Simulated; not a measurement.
# Ga5As4: results and run times by method

Ga5As4 has 9 atoms, and is taken here as neutral and with spin multiplicity 2. A run at the r²SCAN-D4/def2-SVP level (288 basis functions) finished in 71 s, on 6 threads of an Intel Xeon at 2.5 GHz, building on an earlier run. Every run below took under five minutes.

Neighbour distances: As–As 2.41 to 2.58 Å, Ga–As 2.49 to 2.95 Å, Ga–Ga 2.53 to 2.75 Å. Single points, computed with an electronic-structure code. Settings: def2-SVP (288 functions); unrestricted; no search from other starts; started from an earlier run. Each one ran with 6 threads of an Intel Xeon at 2.5 GHz.

| Method | Energy (hartree) | Dipole (D) | Wall time | Notes |
| --- | --- | --- | --- | --- |
| PBE-D4 | −18562.98183 | 0.33 | 41 s | also forces |
| r²SCAN-D4 | −18565.67194 | – | 71 s |  |

No cost ratio is given, since the runs differ in settings.

The r²SCAN-D4 run was launched with `dft run in.yaml --threads 6 --pin off --events-out ev --progress --plain --max-ram 7833MiB`.

Times are wall-clock times, each measured once on a shared host, where other jobs can slow it. The program was a development build of December 2026, and later builds may differ in speed. The results hold for the settings shown, and need not be converged.
